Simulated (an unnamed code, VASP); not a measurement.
# How long does r²SCAN take for Y2HgSe4?

The system is a crystal of composition Y2HgSe4. A relaxation of cell and atoms at the r²SCAN+rVV10 level (7 atoms, 4×4×6 k mesh) finished in 59 min in VASP, with 1 MPI rank on an AMD EPYC (Zen 5).

Starting cell: 7 atoms, space group P4/mmm, edges of 6.845, 6.845 and 3.624 Å, angles of 90°, 24.26 Å³ per atom. Relaxation of cell and atoms, run with VASP 6.6.1. Settings: plane waves to 550 eV with PAW (Hg, Se, Y_sv); a 4×4×6 k mesh; no spin polarisation. r²SCAN+rVV10 took 59 min with 1 MPI rank on an AMD EPYC (Zen 5). Result: relaxed volume 25.06 Å³/atom, no gap.

The time of r²SCAN+rVV10 includes a first relaxation with PBE, which took 10 min.

Starting cell: 7 atoms, space group P4/mmm, edges of 7.004, 7.004 and 4.065 Å, angles of 90°, 28.49 Å³ per atom. Relaxation of cell and atoms, run with the unnamed code. Further output: fields on a grid. Settings: plane waves to 420 eV with PAW; a 4×4×6 k mesh; no spin polarisation; PBEsol. Result: relaxed volume 24.26 Å³/atom, no gap.

Each step of the r²SCAN+rVV10 run was launched with `mpirun -np 1 vasp_std > vasp.out`.

Times are wall-clock times, each measured once on a shared host, where other jobs can slow it. Results belong to these settings; their convergence is not shown here.
